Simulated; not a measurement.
# Timings for K2BaH4: PBEsol and r²SCAN

The system is a crystal of composition K2BaH4. A relaxation of cell and atoms at the r²SCAN+rVV10 level (7 atoms, 6×6×6 k mesh) finished in 1.9 min, on 4 threads of an Intel Xeon 6975P-C (Granite Rapids). Every run below took under five minutes.

Starting cell: 7 atoms, space group R-3m, edges of 11.646 Å, angles of 22.2°, 28.14 Å³ per atom. Relaxation of cell and atoms, computed with an electronic-structure code. Settings: plane waves to 500 eV with PAW; a 6×6×6 k mesh; no spin polarisation. r²SCAN+rVV10 took 1.9 min on 4 threads of an Intel Xeon 6975P-C (Granite Rapids). Result: relaxed volume 24.50 Å³/atom, gap 2.25 eV.

Starting cell: 7 atoms, space group R-3m, edges of 12.347 Å, angles of 17.5°, 21.22 Å³ per atom. Relaxation of cell and atoms, computed with an electronic-structure code. Further output: fields on a grid. Settings: plane waves to 420 eV with PAW; a 6×6×6 k mesh; no spin polarisation. PBEsol took 33 s on 4 threads of an Intel Xeon 6975P-C (Granite Rapids). Result: relaxed volume 28.14 Å³/atom, gap 1.73 eV.

The r²SCAN+rVV10 run was launched with `dft run input.yaml --threads 4 --pin off --max-ram 4608MiB --backend cpu --events-out ev --progress --plain --runs-dir out`.

Each time is the wall time of a single run on a host shared with other jobs, which makes it rough. The program was a development build of December 2026, and later builds may differ in speed. Gaps are read on the k mesh, which can miss the band edges. Results belong to these settings; their convergence is not shown here.
